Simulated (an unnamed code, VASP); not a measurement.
# Timings for In3BAs4: PBE, HSE06 and more

The system is a crystal of composition In3BAs4. A run at the HSE06 level (8 atoms, 4×4×2 k mesh) needed 71 s in the unnamed code, on 4 threads of an AMD EPYC 9R45 (Zen 5).

Cell: 8 atoms, space group P-4m2, edges of 4.037, 4.037 and 11.983 Å, angles of 90°, 24.42 Å³ per atom. Single points with forces, stress and bands on a path, run with the unnamed code. Settings: no spin polarisation. Each one ran with 4 threads of an AMD EPYC 9R45 (Zen 5).
- PBE (plane waves to 420 eV with PAW; 6×6×2 mesh; also fields on a grid): 6.7 s; no gap, pressure 2.0 GPa, largest force 0.235 eV/Å
- r²SCAN (plane waves to 500 eV with PAW; 6×6×2 mesh): 4.7 s; no gap, pressure 0.0 GPa, largest force 0.001 eV/Å
- HSE06 (plane waves to 420 eV with PAW; 4×4×2 mesh): 71 s; gap 0.23 eV, pressure −0.3 GPa, largest force 0.024 eV/Å

No ratio to PBE is drawn for r²SCAN or HSE06, since the runs differ in settings.

Starting cell: 8 atoms, space group P-4m2, edges of 4.079, 4.079 and 12.096 Å, angles of 90°, 25.15 Å³ per atom. Relaxation of cell and atoms, run with VASP 6.6.1. Settings: plane waves to 550 eV with PAW (As, B, In_d); a 6×6×2 k mesh; no spin polarisation; r²SCAN. Result: relaxed volume 24.42 Å³/atom, no gap.

The HSE06 run was launched with `dft run input.yaml --threads 4 --pin off --max-ram 6451MiB --backend cpu --events-out ev --progress --plain --runs-dir out`.

Times are wall-clock times, each measured once on a shared host, where other jobs can slow it. The unnamed code was a development build of December 2026, and later builds may differ in speed. Gaps are read on the k mesh, which can miss the band edges. The results hold for the settings shown, and need not be converged.
